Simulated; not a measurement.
# What PBE and r²SCAN cost for In3Al

The system is a crystal of composition In3Al. A relaxation of cell and atoms at the r²SCAN level (4 atoms, 6×6×6 k mesh) finished in 26 s, on 1 thread of a virtual AMD Turin (Zen 5). Every run below took under five minutes.

Starting cell: 4 atoms, space group Pm-3m, edges of 4.255 Å, angles of 90°, 19.25 Å³ per atom. Relaxation of cell and atoms, computed with an electronic-structure code. Settings: plane waves to 500 eV with PAW; a 6×6×6 k mesh; no spin polarisation. r²SCAN took 26 s on 1 thread of a virtual AMD Turin (Zen 5). Result: relaxed volume 23.44 Å³/atom, no gap.

Starting cell: 8 atoms, space group Cmmm, edges of 6.515 Å, angles of 60°, 24.45 Å³ per atom. Relaxation of cell and atoms, computed with an electronic-structure code. Settings: plane waves to 420 eV with PAW; an 8×8×8 k mesh; no spin polarisation. PBE took 81 s on 1 thread of an Intel Xeon 6975P-C (Granite Rapids). Result: relaxed volume 25.04 Å³/atom, no gap.

The r²SCAN run was launched with `dft run input.yaml --threads 1 --pin off --max-ram 2560MiB --backend cpu --events-out ev --progress --plain --runs-dir out`.

Times are wall-clock times, each measured once on a host shared with other jobs, which makes it rough. The times of the program are those of a development build of December 2026. Results belong to these settings; their convergence is not shown here.
